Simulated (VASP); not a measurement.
# The cost of calculations on Na2InCPO7

The system is a periodic cell of composition Na2InCPO7. A run at the r²SCAN level (24 atoms, 4×4×3 k mesh) finished in 9.2 min in VASP, on one NVIDIA H100 GPU and 4 MPI ranks on an AMD EPYC 7R13 (Zen 3). Every run below took under ten minutes.

Cell: 24 atoms, space group P2_1/m, edges of 5.274, 6.828 and 9.140 Å, angles of 90°, 90.4° and 90°, 13.71 Å³ per atom. Single points with forces, stress and field gradients, run with VASP 6.6.1. Settings: a 4×4×3 k mesh; no spin polarisation.
- PBE (plane waves to 520 eV with PAW (C, In_d, Na_pv, O, P)): 3.5 min on one NVIDIA H100 GPU and 1 MPI rank on an AMD EPYC 7R13 (Zen 3); gap 2.76 eV, pressure 0.2 GPa, largest force 0.306 eV/Å
- r²SCAN (plane waves to 580 eV with PAW (C, In_d, Na_pv, O, P)): 9.2 min on one NVIDIA H100 GPU and 4 MPI ranks on an AMD EPYC 7R13 (Zen 3); gap 3.32 eV, pressure −4.4 GPa, largest force 0.581 eV/Å

No ratio is drawn from the two times, since the runs differ in hardware and settings. The time of r²SCAN includes a first step with PBE, which took 3.7 min. A busy host probably lengthened the run of PBE.

Each step of the r²SCAN run was launched with `mpirun -np 4 vasp_std > vasp.out`.

Each time is the wall time of a single run on a host shared with other jobs, which makes it rough. Other jobs may have used the GPU too. Gaps are read on the k mesh, which can miss the band edges. The results hold for the settings shown, and need not be converged.
